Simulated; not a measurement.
# Ga16Sb13As3 at 2 levels of theory: results, times and hardware

The system is a periodic cell of composition Ga16Sb13As3. A run at the HSE06 level (64 atoms, 1×1×1 k mesh) needed 72 s, on one NVIDIA GB300 GPU and 8 threads of an Arm Neoverse V2.

Cell: 64 atoms, space group P1, edges of 12.053 Å, angles of 90°, 27.36 Å³ per atom. Single points with forces, populations and analysis of states, computed with an electronic-structure code. Settings: a 1×1×1 k mesh; no spin polarisation. Each one ran with one NVIDIA GB300 GPU and 8 threads of an Arm Neoverse V2.
- r²SCAN (plane waves to 500 eV with PAW): 7.3 s; gap 0.26 eV, largest force 0.057 eV/Å
- HSE06 (plane waves to 420 eV with PAW): 72 s; gap 0.67 eV, largest force 0.074 eV/Å

No cost ratio is given, since the runs differ in settings.

The HSE06 run was launched with `dft run in.yaml --threads 8 --pin off --max-ram 118750MiB --runs-dir r --events-out ev --progress --plain --backend cuda --devices 0,`.

Each time is the wall time of a single run on a shared host, where other jobs can slow it. Other jobs may have used the GPU too. The times of the program are those of a development build of December 2026. Gaps are read on the k mesh, which can miss the band edges. Results belong to these settings; their convergence is not shown here.
